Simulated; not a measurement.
# CH7AlSiTe: results and run times by method

CH7AlSiTe (SMILES [CH3][AlH][Te][SiH3]) has 11 atoms, and is taken here as neutral and with spin multiplicity 3, which need not be its ground state. A run at the PBE0/def2-TZVPD level (245 basis functions) needed 58 s, on 2 threads of an Arm Neoverse V2.

Neighbour distances include: Si–Te 2.53 Å, Al–Te 2.55 Å, Al–C 1.96 Å, Si–H 1.49 Å. Single point, run with an electronic-structure code. Settings: def2-TZVPD (245 functions); unrestricted; core potential. PBE0 took 58 s on 2 threads of an Arm Neoverse V2. Result: energy −841.92588 hartree.

Another geometry was used too. Neighbour distances include: Si–Te 2.50 Å, Al–Te 2.54 Å, Al–C 1.99 Å, Si–H 1.45 to 1.46 Å. Single point, run with an electronic-structure code. Settings: def2-SVP (111 functions); unrestricted; no search from other starts; core potential. r²SCAN-D4 took 4.2 s on 2 threads of an Arm Neoverse V2. Result: energy −842.00047 hartree.

The PBE0/def2-TZVPD run was launched with `dft run input.yaml --threads 2 --pin off --max-ram 4350MiB --events-out events.jsonl --progress --plain --runs-dir runs`.

Each time is the wall time of a single run on a shared host, where other jobs can slow it. The times of the program are those of a development build of December 2026. Unless noted, its times include a search for a lower state from other starts. The results hold for the settings shown, and need not be converged.
